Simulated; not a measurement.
# CH5Cl2Ga: results and run times by method

CH5Cl2Ga has 9 atoms, and is taken here as neutral and with spin multiplicity 1. A run at the CCSD(T)/def2-TZVPP level (233 basis functions) finished in 81 s, on 8 threads of an Arm Neoverse V1. Every run below took under five minutes.

Neighbour distances include: Ga–Cl 2.21 to 2.78 Å, Ga–C 1.95 Å, Ga–H 1.56 Å, Cl–H 1.30 Å. The geometry need not be a minimum. Single points, computed with an electronic-structure code. Hardware for each run: 8 threads of an Arm Neoverse V1.

| Method | Basis | Energy (hartree) | Correlation energy (hartree) | HOMO–LUMO gap (eV) | Wall time | Notes |
| --- | --- | --- | --- | --- | --- | --- |
| LDA | def2-TZVPP (233 functions) | −2880.06926 | – | – | 0.95 s |  |
| PBE-D4 | def2-TZVPP (233 functions) | −2885.75258 | – | – | 1.4 s |  |
| B97M-V | def2-TZVPP (233 functions) | −2885.87397 | – | – | 5.5 s |  |
| r²SCAN-D4 | def2-TZVPP (233 functions) | −2886.38356 | – | – | 3.0 s |  |
| HF | STO-3G (46 functions) | −2850.40442 | – | – | 0.15 s |  |
| B3LYP-D4 | def2-TZVPP (233 functions) | −2886.57669 | – | – | 1.9 s |  |
| PBE0-D4 | def2-TZVPP (233 functions) | −2885.87614 | – | 7.44 | 2.3 s |  |
| ωB97M-V | def2-TZVPP (233 functions) | −2886.29496 | – | – | 6.0 s |  |
| B2PLYP | def2-TZVPP (233 functions) | −2885.81061 | – | – | 3.2 s | 20 frozen orbitals |
| MP2 | def2-QZVPP (436 functions) | −2884.31128 | −1.11159 | – | 13 s | 20 frozen orbitals |
| RPA@PBE | def2-TZVPP (233 functions) | −2884.40308 | −1.33557 | – | 2.9 s | 20 frozen orbitals |
| CCSD(T) | def2-TZVPP (233 functions) | −2884.02628 | −0.89436 | – | 81 s | 20 frozen orbitals |

With matching settings and hardware, B2PLYP/def2-TZVPP took about 2.4 times as long as PBE-D4/def2-TZVPP, RPA@PBE/def2-TZVPP about 2.2 times and CCSD(T)/def2-TZVPP about 60 times. No ratio to PBE-D4/def2-TZVPP is drawn for MP2/def2-QZVPP, since the runs differ in settings.

The CCSD(T)/def2-TZVPP run was launched with `dft run in.yaml --threads 8 --pin off --events-out ev --progress --plain --max-ram 19148MiB`.

Each time is the wall time of a single run on a shared host, where other jobs can slow it. The times of the program are those of a development build of December 2026. Unless noted, its times include a search for a lower state from other starts. Results belong to these settings; their convergence is not shown here.
